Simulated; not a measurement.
# The cost of calculations on C2OTe

C2OTe has 4 atoms, and is taken here as neutral and with spin multiplicity 1. A run at the r²SCAN-D4/def2-SVP level (68 basis functions) finished in 2.0 s, on 1 thread of an Arm Neoverse V1. Every run below took under ten seconds.

Neighbour distances: Te–O 2.06 Å, C–Te 2.15 Å, C–O 1.42 Å, C–C 1.46 Å. Single points, run with an electronic-structure code. Each one ran with 1 thread of an Arm Neoverse V1.
- r²SCAN-D4 (def2-SVP, 68 functions; no search from other starts; core potential): 2.0 s; energy −419.07099 hartree
- HF (STO-3G, 42 functions): 0.46 s; energy −6695.47777 hartree

No cost ratio is given, since the runs differ in settings.

The r²SCAN-D4/def2-SVP run was launched with `dft run input.yaml --threads 1 --pin off --max-ram 2610MiB --events-out events.jsonl --progress --plain --runs-dir runs`.

Each time is the wall time of a single run on a shared host, where other jobs can slow it. The times of the program are those of a development build of December 2026. Unless noted, its times include a search for a lower state from other starts. Results belong to these settings; their convergence is not shown here.
